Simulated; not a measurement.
# Timings for NiN2H6Br2: PBE, PBE0 and more

NiN2H6Br2 has 11 atoms, and is taken here with a charge of +1 and with spin multiplicity 2. A run at the PBE0-D4/def2-TZVP level (239 basis functions) finished in 56 s, on 4 threads of an Arm Neoverse V2. Every run below took under a minute.

Neighbour distances: Ni–Br 2.31 Å, Ni–N 1.95 Å, N–H 1.03 to 1.04 Å. Single points, computed with an electronic-structure code. Settings: def2-TZVP (239 functions); unrestricted; no search from other starts. Hardware for each run: 4 threads of an Arm Neoverse V2.
- PBE-D4 (started from an earlier run): 9.5 s; energy −6768.55694 hartree
- r²SCAN-D4 (started from an earlier run): 44 s; energy −6769.58152 hartree
- PBE0-D4: 56 s; energy −6768.70147 hartree

No ratio to PBE-D4 is drawn for r²SCAN-D4 or PBE0-D4, because of different settings or a start from an earlier run. ⟨S²⟩ of the unrestricted determinant reaches 1.00, against 0.75 for a pure spin state.

The PBE0-D4 run was launched with `dft run in.yaml --threads 4 --pin off --events-out ev --progress --plain --max-ram 8704MiB`.

Each time is the wall time of a single run on a host shared with other jobs, which makes it rough. The times of the program are those of a development build of December 2026. Results belong to these settings; their convergence is not shown here.
